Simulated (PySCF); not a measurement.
C11H18N2 at 2 levels of theory: results, times and hardware

C11H18N2 (SMILES CCC(CC(C)C#N)CC(C)C#N) has 31 atoms, and is taken here as neutral and with spin multiplicity 1. An NMR calculation at the PBE0/6-31G* level (218 basis functions) took 49 s in PySCF, on 1 thread of an Intel Xeon 6975P-C (Granite Rapids). Every run below took under a minute.

Neighbour distances: C–N 1.14 Å, C–C 1.44 to 1.54 Å, C–H 1.09 to 1.10 Å. NMR calculation, run with PySCF 2.14.0 (with in-house routines). Settings: 6-31G* (218 functions); density fitting. PBE0 took 49 s on 1 thread of an Intel Xeon 6975P-C (Granite Rapids). Result: mean C shielding 154.0 ppm, mean H shielding 30.73 ppm, HOMO–LUMO gap 9.77 eV.

Another geometry was used too. Neighbour distances: C–N 1.15 Å, C–C 1.46 to 1.54 Å, C–H 1.09 to 1.10 Å. Single point, computed with PySCF 2.14.0 (with in-house routines). Settings: 6-31G* (218 functions); density fitting. B97-D took 48 s on 1 thread of an Intel Xeon 6975P-C (Granite Rapids). Result: energy −539.04607 hartree, HOMO–LUMO gap 7.17 eV, dipole 4.64 D.

Each time is the wall time of a single run on a shared host, where other jobs can slow it. Results belong to these settings; their convergence is not shown here.
